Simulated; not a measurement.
# How long does r²SCAN take for LaRh2B2C?

The system is a crystal of composition LaRh2B2C. A relaxation of cell and atoms at the r²SCAN level (6 atoms, 12×12×12 k mesh) took 32 s, on 8 threads of an Arm Neoverse V2. Every run below took under a minute.

Starting cell: 6 atoms, space group I4/mmm, edges of 5.889 Å, angles of 141.1°, 141.1° and 56.1°, 13.29 Å³ per atom. Relaxations of cell and atoms, computed with an electronic-structure code. Settings: no spin polarisation. Each one ran with 8 threads of an Arm Neoverse V2.
- PBE (plane waves to 420 eV with PAW; 12×12×12 mesh; also fields on a grid): 26 s; relaxed volume 13.08 Å³/atom, no gap
- PBEsol (plane waves to 420 eV with PAW; 8×8×8 mesh): 8.6 s; relaxed volume 12.69 Å³/atom, no gap
- r²SCAN (plane waves to 500 eV with PAW; 12×12×12 mesh): 32 s; relaxed volume 12.96 Å³/atom, no gap

No ratio to PBE is drawn for r²SCAN, since the runs differ in settings.

The r²SCAN run was launched with `dft run input.yaml --threads 8 --pin off --max-ram 14336MiB --backend cpu --events-out ev --progress --plain --runs-dir out`.

Times are wall-clock times, each measured once on a shared host, where other jobs can slow it. The program was a development build of December 2026, and later builds may differ in speed. Results belong to these settings; their convergence is not shown here.
